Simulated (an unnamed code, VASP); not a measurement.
# The cost of calculations on La2GaP3

The system is a crystal of composition La2GaP3. A relaxation of cell and atoms at the r²SCAN+rVV10 level (6 atoms, 6×6×4 k mesh) took 92 min in VASP, with 1 MPI rank on an AMD EPYC (Zen 5).

Starting cell: 6 atoms, space group P-3m1, edges of 4.326, 4.326 and 8.160 Å, angles of 90°, 90° and 120°, 22.05 Å³ per atom. Relaxation of cell and atoms, computed with VASP 6.6.1. Settings: plane waves to 600 eV with PAW (Ga_d, La, P); a 6×6×4 k mesh; no spin polarisation. r²SCAN+rVV10 took 92 min with 1 MPI rank on an AMD EPYC (Zen 5). Result: relaxed volume 22.74 Å³/atom, no gap.

The time of r²SCAN+rVV10 includes a first step with PBE, which took 95 s.

Starting cell: 6 atoms, space group P-3m1, edges of 4.196, 4.196 and 10.379 Å, angles of 90°, 90° and 120°, 26.38 Å³ per atom. Relaxation of cell and atoms, computed with the unnamed code. Settings: plane waves to 420 eV with PAW; a 6×6×2 k mesh; no spin polarisation; PBEsol. Result: relaxed volume 22.05 Å³/atom, no gap.

Each step of the r²SCAN+rVV10 run was launched with `mpirun -np 1 vasp_std > vasp.out`.

Each time is the wall time of a single run on a host shared with other jobs, which makes it rough. The results hold for the settings shown, and need not be converged.
